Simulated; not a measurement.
# HfSi48H16Cl4: results and run times by method

The system is a slab of composition HfSi48H16Cl4. A run at the HSE06-D3(BJ) level (69 atoms, 1×1×1 k mesh) took 9.1 s, on one NVIDIA H100 GPU and 4 threads of an AMD EPYC 7R13 (Zen 3). Every run below took under ten seconds.

Cell: 69 atoms, edges of 10.862, 10.862 and 23.428 Å, angles of 90°. Single points, run with an electronic-structure code. Settings: a 1×1×1 k mesh; no spin polarisation. Each one ran with one NVIDIA H100 GPU and 4 threads of an AMD EPYC 7R13 (Zen 3).

| Method | Basis | Gap (eV) | Largest force (eV/Å) | Wall time | Notes |
| --- | --- | --- | --- | --- | --- |
| PBE | PAW, 420 eV | 0.47 | 0.376 | 2.1 s | also forces |
| revPBE-D3(BJ) | PAW, 420 eV | 0.49 | 0.338 | 2.0 s | also forces |
| r²SCAN | PAW, 500 eV | 0.60 | 0.482 | 3.5 s | also forces |
| HSE06-D3(BJ) | PAW, 420 eV | 0.97 | – | 9.1 s |  |

No ratio to PBE is drawn for r²SCAN or HSE06-D3(BJ), since the runs differ in settings. The gap is 0.50 eV wider with HSE06-D3(BJ) than with PBE.

Each time is the wall time of a single run on a shared host, where other jobs can slow it. Other jobs may have used the GPU too. The program was a development build of December 2026, and later builds may differ in speed. Gaps lie between the cell's highest filled and lowest empty level on the k mesh. The results hold for the settings shown, and need not be converged.
